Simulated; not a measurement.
# What PBE and PBE0 cost for C3H9O3STa

C3H9O3STa has 17 atoms, and is taken here with a charge of +1 and with spin multiplicity 2. A run at the PBE0-D4/def2-TZVP level (317 basis functions) took 69 s, on 4 threads of an Arm Neoverse V2, building on an earlier run.

Neighbour distances: Ta–S 2.35 Å, Ta–O 1.84 Å, C–O 1.42 Å, C–H 1.10 Å. Single points, run with an electronic-structure code. Settings: def2-TZVP (317 functions); unrestricted; no search from other starts; core potential; started from an earlier run. Each run used 4 threads of an Arm Neoverse V2.
- PBE-D4: 21 s; energy −800.17330 hartree
- PBE0-D4: 69 s; energy −800.16217 hartree

No ratio is drawn from the two times, because of a start from an earlier run.

Neighbour distances at the start: Ta–S 2.19 Å, Ta–O 1.89 Å, C–O 1.40 Å, C–H 1.10 Å. Geometry optimisation, run with an electronic-structure code. Settings: def2-SVP (179 functions); unrestricted; no search from other starts; core potential. r²SCAN-D4 took 2.0 min on 4 threads of an Arm Neoverse V2. Result: energy −799.97008 hartree.

The PBE0-D4/def2-TZVP run was launched with `dft run in.yaml --threads 4 --pin off --events-out ev --progress --plain --max-ram 4787MiB`.

Each time is the wall time of a single run on a shared host, where other jobs can slow it. The times of the program are those of a development build of December 2026. The results hold for the settings shown, and need not be converged.
